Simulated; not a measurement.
# The cost of calculations on SbH3F

SbH3F has 5 atoms, and is taken here with a charge of −1 and with spin multiplicity 1. A run at the CCSD(T)/def2-TZVPPD level (147 basis functions) finished in 25 s, on 2 threads of an Arm Neoverse V1. Every run below took under a minute.

Neighbour distances: Sb–H 1.72 Å, F–H 0.98 Å. No bond of normal length joins HF and SbH2, which come within 2.41 Å. Single points, computed with an electronic-structure code. Settings: def2-TZVPPD (147 functions); core potential. Each one ran with 2 threads of an Arm Neoverse V1.
- PBE-D4: 1.1 s; energy −341.88657 hartree
- r²SCAN-D4: 2.2 s; energy −342.03631 hartree
- B3LYP-D4: 1.5 s; energy −342.08372 hartree
- PBE0-D4: 1.4 s; energy −341.89657 hartree, HOMO–LUMO gap 4.22 eV
- ωB97M-V: 5.0 s; energy −341.90913 hartree
- CCSD(T) (5 frozen orbitals): 25 s; energy −341.18124 hartree, correlation energy −0.67926 hartree

On like hardware and at like settings, r²SCAN-D4 took about 2.0 times as long as PBE-D4, ωB97M-V about 4.4 times and CCSD(T) about 22 times.

The CCSD(T) run was launched with `dft run in.yaml --threads 2 --pin off --events-out ev --progress --plain --max-ram 5222MiB`.

Times are wall-clock times, each measured once on a shared host, where other jobs can slow it. The program was a development build of December 2026, and later builds may differ in speed. Unless noted, its times include a search for a lower state from other starts. Results belong to these settings; their convergence is not shown here.
